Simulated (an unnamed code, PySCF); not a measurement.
# The cost of calculations on C3H3AgO

C3H3AgO has 8 atoms, and is taken here as neutral and with spin multiplicity 1. A run at the CCSD(T)/def2-TZVP level (182 basis functions) finished in 70 s in the unnamed code, on 4 threads of an Arm Neoverse V2, building on an earlier run.

Neighbour distances: Ag–C 2.01 to 2.05 Å, C–O 1.13 Å, C–C 1.35 Å, C–H 1.10 Å. Single points, computed with the unnamed code. Settings: no search from other starts. Each run used 4 threads of an Arm Neoverse V2.

| Method | Basis | Energy (hartree) | Correlation energy (hartree) | HOMO–LUMO gap (eV) | Wall time | Notes |
| --- | --- | --- | --- | --- | --- | --- |
| PBE-D4 | def2-TZVP (182 functions) | −338.16550 | – | 2.30 | 1.2 s | core potential; started from an earlier run |
| revPBE-D4 | def2-TZVP (182 functions) | −338.39966 | – | 2.31 | 1.2 s | core potential; started from an earlier run |
| r²SCAN-D4 | def2-TZVP (182 functions) | −338.31784 | – | 2.59 | 2.5 s | core potential; started from an earlier run |
| HF | STO-3G (50 functions) | −5334.30077 | – | 9.81 | 0.25 s |  |
| B3LYP-D4 | def2-TZVP (182 functions) | −338.43805 | – | 3.83 | 1.6 s | core potential; started from an earlier run |
| HSE06-D4 | def2-TZVP (182 functions) | −338.12905 | – | 3.43 | 1.6 s | core potential; started from an earlier run |
| PBE0-D4 | def2-SVPD (141 functions) | −337.89391 | – | – | 1.1 s | core potential |
| PBE-QIDH | def2-TZVP (182 functions) | −337.97734 | – | – | 2.9 s | 4 frozen orbitals; core potential; started from an earlier run |
| RPA@PBE | def2-TZVP (182 functions) | −338.02514 | −1.75031 | – | 3.0 s | 4 frozen orbitals; core potential; started from an earlier run |
| CCSD(T) | def2-TZVP (182 functions) | −337.57942 | −1.23425 | – | 70 s | 4 frozen orbitals; core potential; started from an earlier run |

No ratio to PBE-D4/def2-TZVP is drawn for the higher levels, because of different settings or a start from an earlier run.

Another geometry was used too. Neighbour distances: Ag–C 2.02 to 2.13 Å, C–O 1.14 Å, C–C 1.33 Å, C–H 1.08 to 1.10 Å. Single points with forces, run with PySCF 2.14.0. Settings: core potential. Hardware for each run: 1 thread of an Intel Xeon at 2.5 GHz (Skylake/Cascade Lake).

| Method | Basis | Energy (hartree) | HOMO–LUMO gap (eV) | Dipole (D) |
| --- | --- | --- | --- | --- |
| BP86 | def2-TZVP (182 functions) | −338.47511 | 2.92 | 1.83 |
| TPSS | def2-TZVP (182 functions) | −338.33664 | 3.02 | 2.06 |
| HF | def2-TZVP (182 functions) | −336.32866 | 10.02 | 4.63 |
| PBE0 | def2-SVP (102 functions) | −337.86269 | 4.61 | 2.66 |

The CCSD(T)/def2-TZVP run was launched with `dft run in.yaml --threads 4 --pin off --events-out ev --progress --plain --max-ram 3916MiB`.

Each time is the wall time of a single run on a host shared with other jobs, which makes it rough. The times of the unnamed code are those of a development build of December 2026. Results belong to these settings; their convergence is not shown here.
